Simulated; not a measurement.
# How long does PBE0 take for C16H33Cl3Si?

C16H33Cl3Si has 53 atoms, and is taken here with a charge of +1 and with spin multiplicity 2. A run at the PBE0-D4/def2-TZVP level (842 basis functions) finished in 9.5 s, on one NVIDIA H100 GPU and 2 threads of an AMD EPYC 7R13 (Zen 3). Every run below took under a minute.

Neighbour distances: Si–Cl 2.07 Å, Si–C 1.87 Å, C–C 1.53 to 1.54 Å, C–H 1.11 Å. Single points, run with an electronic-structure code. Settings: def2-TZVP (842 functions); unrestricted; no search from other starts; density fitting. Each run used one NVIDIA H100 GPU and 2 threads of an AMD EPYC 7R13 (Zen 3).
- PBE-D4 (started from an earlier run): 12 s; energy −2298.25440 hartree
- HF (started from an earlier run): 9.0 s; energy −2292.59347 hartree
- PBE0-D4: 9.5 s; energy −2298.47806 hartree

No ratio to PBE-D4 is drawn for PBE0-D4, since the runs differ in settings.

The PBE0-D4 run was launched with `dft run in.yaml --threads 2 --pin off --events-out ev --progress --plain --max-ram 22528MiB --backend cuda --devices 0, --max-vram 18GiB`.

Times are wall-clock times, each measured once on a host shared with other jobs, which makes it rough. Other jobs may have used the GPU too. The times of the program are those of a development build of December 2026. The results hold for the settings shown, and need not be converged.
